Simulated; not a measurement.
# What BLYP and CCSD(T) cost for C2H6OS2

C2H6OS2 (SMILES COCSS) has 11 atoms, and is taken here as neutral and with spin multiplicity 1. A run at the CCSD(T)/def2-TZVPP level (261 basis functions) took 56 s, on 4 threads of an Intel Xeon 6975P-C (Granite Rapids). Every run below took under a minute.

Neighbour distances include: S–S 2.04 Å, C–S 1.82 Å, C–O 1.38 to 1.41 Å, S–H 1.35 Å. Single points, computed with an electronic-structure code. Each one ran with 4 threads of an Intel Xeon 6975P-C (Granite Rapids).

| Method | Basis | Energy (hartree) | Correlation energy (hartree) | HOMO–LUMO gap (eV) | Dipole (D) | Wall time | Notes |
| --- | --- | --- | --- | --- | --- | --- | --- |
| BLYP-D4 | def2-TZVPP (261 functions) | −951.46549 | – | 4.26 | – | 1.2 s |  |
| revPBE-D4 | def2-TZVPP (261 functions) | −951.34326 | – | 4.31 | – | 1.2 s |  |
| B97M-V | def2-TZVPP (261 functions) | −951.28002 | – | 4.94 | – | 4.0 s |  |
| r²SCAN-D4 | def2-TZVPP (261 functions) | −951.36783 | – | 4.75 | 1.80 | 2.4 s | also forces |
| HSE06-D4 | def2-TZVPP (261 functions) | −951.03675 | – | 5.72 | – | 3.5 s |  |
| LC-ωPBE | def2-TZVPP (261 functions) | −951.18360 | – | 11.53 | – | 2.6 s |  |
| PBE0-D4 | def2-TZVPP (261 functions) | −951.06007 | – | 6.50 | – | 1.9 s |  |
| B2PLYP | def2-TZVPP (261 functions) | −951.12571 | – | – | – | 4.7 s | 13 frozen orbitals |
| MP2 | def2-QZVPP (491 functions) | −950.26302 | −1.01133 | – | – | 15 s | 13 frozen orbitals |
| RPA@PBE | def2-TZVPP (261 functions) | −950.70404 | −1.54698 | – | – | 2.8 s | 13 frozen orbitals |
| CCSD(T) | def2-TZVPP (261 functions) | −950.25558 | −1.03394 | – | – | 56 s | 13 frozen orbitals |

On like hardware and at like settings, B2PLYP/def2-TZVPP took about 3.9 times as long as BLYP-D4/def2-TZVPP, RPA@PBE/def2-TZVPP about 2.3 times and CCSD(T)/def2-TZVPP about 46 times. No ratio to BLYP-D4/def2-TZVPP is drawn for r²SCAN-D4/def2-TZVPP or MP2/def2-QZVPP, since the runs differ in settings.

The CCSD(T)/def2-TZVPP run was launched with `dft run in.yaml --threads 4 --pin off --events-out ev --progress --plain --max-ram 10444MiB`.

Each time is the wall time of a single run on a shared host, where other jobs can slow it. The program was a development build of December 2026, and later builds may differ in speed. Unless noted, its times include a search for a lower state from other starts. Results belong to these settings; their convergence is not shown here.
